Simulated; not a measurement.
# The cost of calculations on SiH2Se

SiH2Se (SMILES [SiH2]=[Se]) has 4 atoms, and is taken here as neutral and with spin multiplicity 1. A run at the CCSD(T)/def2-TZVPP level (118 basis functions) finished in 3.0 s, on 2 threads of an Arm Neoverse V2. Every run below took under ten seconds.

Neighbour distances: Si–Se 2.07 Å, Si–H 1.49 Å. Single points, run with an electronic-structure code. Settings: def2-TZVPP (118 functions). Hardware for each run: 2 threads of an Arm Neoverse V2.

| Method | Energy (hartree) | Correlation energy (hartree) | HOMO–LUMO gap (eV) | Wall time | Notes |
| --- | --- | --- | --- | --- | --- |
| PBE-D4 | −2691.74803 | – | – | 0.95 s |  |
| r²SCAN-D4 | −2692.21882 | – | – | 2.2 s |  |
| B3LYP-D4 | −2692.32096 | – | – | 1.2 s |  |
| PBE0-D4 | −2691.85099 | – | 4.18 | 1.2 s |  |
| ωB97M-V | −2692.09534 | – | – | 4.8 s |  |
| CCSD(T) | −2690.37363 | −0.41928 | – | 3.0 s | 14 frozen orbitals |

With matching settings and hardware, ωB97M-V took about 2.1 times as long as r²SCAN-D4, and CCSD(T) about 1.3 times.

The CCSD(T) run was launched with `dft run in.yaml --threads 2 --pin off --events-out ev --progress --plain --max-ram 4352MiB`.

Times are wall-clock times, each measured once on a shared host, where other jobs can slow it. The program was a development build of December 2026, and later builds may differ in speed. Unless noted, its times include a search for a lower state from other starts. The results hold for the settings shown, and need not be converged.
